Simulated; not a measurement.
# Timings for GeH3ClF: PBE and r²SCAN

GeH3ClF has 6 atoms, and is taken here as neutral and with spin multiplicity 2. A geometry optimisation at the r²SCAN/def2-SVP level (79 basis functions) needed 25 s, on 4 threads of an Arm Neoverse V1. Every run below took under a minute.

Neighbour distances at the start: Ge–F 1.75 Å, Ge–H 1.55 Å, Cl–H 1.34 Å. No bond of normal length joins GeH2F and HCl, which come within 2.75 Å. Geometry optimisation, computed with an electronic-structure code. Settings: def2-SVP (79 functions); unrestricted. r²SCAN took 25 s on 4 threads of an Arm Neoverse V1. Result: energy −2638.26598 hartree, dipole 2.80 D.

Neighbour distances at the start: Ge–F 1.77 Å, Ge–H 1.57 Å, Cl–H 1.34 Å. No bond of normal length joins GeH2F and HCl, which come within 2.75 Å. Geometry optimisation, run with an electronic-structure code. Settings: def2-SVP (79 functions); unrestricted. PBE-D4 took 9.9 s on 2 threads of an Arm Neoverse V2. Result: energy −2637.73871 hartree, dipole 0.68 D.

The r²SCAN run was launched with `dft run input.yaml --threads 4 --pin off --max-ram 5120MiB --backend cpu --events-out ev --progress --plain --runs-dir out`.

Times are wall-clock times, each measured once on a shared host, where other jobs can slow it. The times of the program are those of a development build of December 2026. Unless noted, its times include a search for a lower state from other starts. Results belong to these settings; their convergence is not shown here.
